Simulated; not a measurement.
# Si3H4 at 10 levels of theory: results, times and hardware

Si3H4 has 7 atoms, and is taken here as neutral and with spin multiplicity 1. A run at the CCSD(T)/def2-TZVPD level (165 basis functions) needed 8.0 s, on 4 threads of an Arm Neoverse V1, building on an earlier run. Every run below took under ten seconds.

Neighbour distances: Si–Si 2.10 to 2.29 Å, Si–H 1.49 Å. Single points, computed with an electronic-structure code. Settings: no search from other starts; started from an earlier run. Each run used 4 threads of an Arm Neoverse V1.

| Method | Basis | Energy (hartree) | Correlation energy (hartree) | HOMO–LUMO gap (eV) | Wall time | Notes |
| --- | --- | --- | --- | --- | --- | --- |
| LDA | def2-TZVP (135 functions) | −867.32209 | – | 2.75 | 0.55 s |  |
| PBE-D4 | def2-TZVP (135 functions) | −870.37967 | – | 2.83 | 0.90 s |  |
| r²SCAN-D4 | def2-TZVP (135 functions) | −870.74076 | – | 3.14 | 1.9 s |  |
| BHLYP-D4 | def2-TZVP (135 functions) | −870.81639 | – | 5.88 | 1.2 s |  |
| LC-ωPBE | def2-TZVP (135 functions) | −870.52430 | – | 8.57 | 1.1 s |  |
| PBE0-D4 | def2-TZVP (135 functions) | −870.45918 | – | 4.38 | 1.1 s |  |
| PBE-QIDH | def2-TZVP (135 functions) | −870.18233 | – | – | 2.0 s | 15 frozen orbitals |
| MP2 | def2-TZVP (135 functions) | −869.38688 | −0.34103 | – | 0.80 s | 15 frozen orbitals |
| RPA@PBE | def2-TZVP (135 functions) | −869.65105 | −0.65213 | – | 1.6 s | 15 frozen orbitals |
| CCSD(T) | def2-TZVPD (165 functions) | −869.45776 | −0.41152 | – | 8.0 s | 15 frozen orbitals |

No ratio to PBE-D4/def2-TZVP is drawn for the higher levels, because of different settings or a start from an earlier run.

The CCSD(T)/def2-TZVPD run was launched with `dft run in.yaml --threads 4 --pin off --events-out ev --progress --plain --max-ram 3916MiB`.

Each time is the wall time of a single run on a shared host, where other jobs can slow it. The times of the program are those of a development build of December 2026. Results belong to these settings; their convergence is not shown here.
